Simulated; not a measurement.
# What LDA and CCSD(T) cost for CH6S2Si

CH6S2Si (SMILES C[SiH](S)S) has 10 atoms, and is taken here as neutral and with spin multiplicity 1. A run at the CCSD(T)/def2-TZVPP level (241 basis functions) took 8.5 min, on 2 threads of an Arm Neoverse V1. Every run below took under ten minutes.

Neighbour distances include: Si–S 2.14 Å, Si–C 1.86 Å, S–H 1.34 Å, Si–H 1.48 Å. Single points, run with an electronic-structure code. Each run used 2 threads of an Arm Neoverse V1.

| Method | Basis | Energy (hartree) | Correlation energy (hartree) | HOMO–LUMO gap (eV) | Dipole (D) | Wall time | Notes |
| --- | --- | --- | --- | --- | --- | --- | --- |
| LDA | def2-TZVPP (241 functions) | −1123.41240 | – | 5.14 | – | 2.4 s |  |
| revPBE-D4 | def2-TZVPP (241 functions) | −1127.52657 | – | 5.24 | – | 3.9 s |  |
| B97M-V | def2-TZVPP (241 functions) | −1127.44785 | – | 5.78 | – | 18 s |  |
| r²SCAN-D4 | def2-TZVPP (241 functions) | −1127.61769 | – | 5.79 | 0.86 | 9.5 s | also forces |
| CAM-B3LYP-D4 | def2-TZVPP (241 functions) | −1127.72786 | – | 9.67 | – | 7.5 s |  |
| HSE06-D4 | def2-TZVPP (241 functions) | −1127.25385 | – | 6.55 | – | 7.0 s |  |
| PBE0-D4 | def2-TZVPP (241 functions) | −1127.27856 | – | 7.33 | – | 7.0 s |  |
| PBE-QIDH | def2-TZVPP (241 functions) | −1127.01090 | – | – | – | 11 s | 16 frozen orbitals |
| MP2 | def2-QZVPP (447 functions) | −1126.23228 | −0.71295 | – | – | 48 s | 16 frozen orbitals |
| RPA@PBE | def2-TZVPP (241 functions) | −1126.58595 | −1.15189 | – | – | 10 s | 16 frozen orbitals |
| CCSD(T) | def2-TZVPP (241 functions) | −1126.23773 | −0.75183 | – | – | 8.5 min | 16 frozen orbitals |

With matching settings and hardware, PBE-QIDH/def2-TZVPP took about 4.5 times as long as LDA/def2-TZVPP, RPA@PBE/def2-TZVPP about 4.2 times and CCSD(T)/def2-TZVPP about 220 times. No ratio to LDA/def2-TZVPP is drawn for r²SCAN-D4/def2-TZVPP or MP2/def2-QZVPP, since the runs differ in settings.

The CCSD(T)/def2-TZVPP run was launched with `dft run in.yaml --threads 2 --pin off --events-out ev --progress --plain --max-ram 4352MiB`.

Each time is the wall time of a single run on a host shared with other jobs, which makes it rough. The times of the program are those of a development build of December 2026. Unless noted, its times include a search for a lower state from other starts. Results belong to these settings; their convergence is not shown here.
